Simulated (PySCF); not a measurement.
# How long does PBE0 take for C4H3F3?

C4H3F3 (SMILES [CH2]C=[C+]C(F)(F)F) has 10 atoms, and is taken here with a charge of +1 and with spin multiplicity 2. A run at the PBE0-D3(BJ)/ma-def2-TZVP level (263 basis functions) needed 86 s in PySCF, on 1 thread of an Intel Xeon at 2.5 GHz. Every run below took under five minutes.

Neighbour distances: C–F 1.32 to 1.33 Å, C–C 1.29 to 1.49 Å, C–H 1.08 to 1.24 Å. Single points, computed with PySCF 2.14.0 (with in-house routines). Settings: unrestricted; density fitting. Each one ran with 1 thread of an Intel Xeon at 2.5 GHz.
- BLYP-D3(BJ) (def2-SV(P), 104 functions): 46 s; energy −452.86850 hartree
- PBE0-D3(BJ) (ma-def2-TZVP, 263 functions; also fields on a grid): 86 s; energy −453.01561 hartree

No cost ratio is given, since the runs differ in settings.

Each time is the wall time of a single run on a shared host, where other jobs can slow it. Results belong to these settings; their convergence is not shown here.
